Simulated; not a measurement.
# Timings for CH7InOSSi: LDA, CCSD(T) and more

CH7InOSSi (SMILES [CH3][In]([SH])[O][SiH3]) has 12 atoms, and is taken here as neutral and with spin multiplicity 1. A run at the CCSD(T)/def2-SVP level (125 basis functions) finished in 12 s, on 4 threads of an Arm Neoverse V2.

Neighbour distances include: In–S 2.37 Å, In–O 2.00 Å, In–C 2.13 Å, Si–O 1.62 Å. Single points, computed with an electronic-structure code. Settings: core potential. Each run used 4 threads of an Arm Neoverse V2.

| Method | Basis | Energy (hartree) | Correlation energy (hartree) | HOMO–LUMO gap (eV) | Dipole (D) | Wall time | Notes |
| --- | --- | --- | --- | --- | --- | --- | --- |
| LDA | def2-TZVPP (294 functions) | −991.72467 | – | 4.19 | – | 1.7 s |  |
| revPBE-D4 | def2-TZVPP (294 functions) | −995.42532 | – | 4.35 | – | 2.8 s |  |
| B97M-V | def2-TZVPP (294 functions) | −995.33303 | – | 4.76 | – | 13 s |  |
| r²SCAN-D4 | def2-TZVPP (294 functions) | −995.48485 | – | 4.85 | 2.63 | 6.5 s | also forces |
| HSE06-D4 | def2-TZVPP (294 functions) | −995.11628 | – | 5.63 | – | 5.5 s |  |
| PBE0-D4 | def2-TZVPP (294 functions) | −995.13831 | – | 6.40 | – | 4.7 s |  |
| r²SCAN0-D4 | def2-TZVPP (294 functions) | −995.42806 | – | 6.75 | – | 8.0 s |  |
| B2PLYP | def2-TZVPP (294 functions) | −994.97826 | – | – | – | 8.5 s | 16 frozen orbitals |
| MP2 | def2-TZVPP (294 functions) | −993.66393 | −1.00914 | – | – | 5.5 s | 16 frozen orbitals |
| RPA@PBE | def2-TZVPP (294 functions) | −994.20494 | −1.62893 | – | – | 8.0 s | 16 frozen orbitals |
| CCSD(T) | def2-SVP (125 functions) | −992.98829 | −0.73048 | – | – | 12 s | 16 frozen orbitals |

At the same numerical settings on the same kind of machine, B2PLYP/def2-TZVPP took about 5.0 times as long as LDA/def2-TZVPP, MP2/def2-TZVPP about 3.2 times and RPA@PBE/def2-TZVPP about 4.7 times. No ratio to LDA/def2-TZVPP is drawn for r²SCAN-D4/def2-TZVPP or CCSD(T)/def2-SVP, since the runs differ in settings.

The CCSD(T)/def2-SVP run was launched with `dft run in.yaml --threads 4 --pin off --events-out ev --progress --plain --max-ram 10444MiB`.

Times are wall-clock times, each measured once on a shared host, where other jobs can slow it. The program was a development build of December 2026, and later builds may differ in speed. Unless noted, its times include a search for a lower state from other starts. Results belong to these settings; their convergence is not shown here.
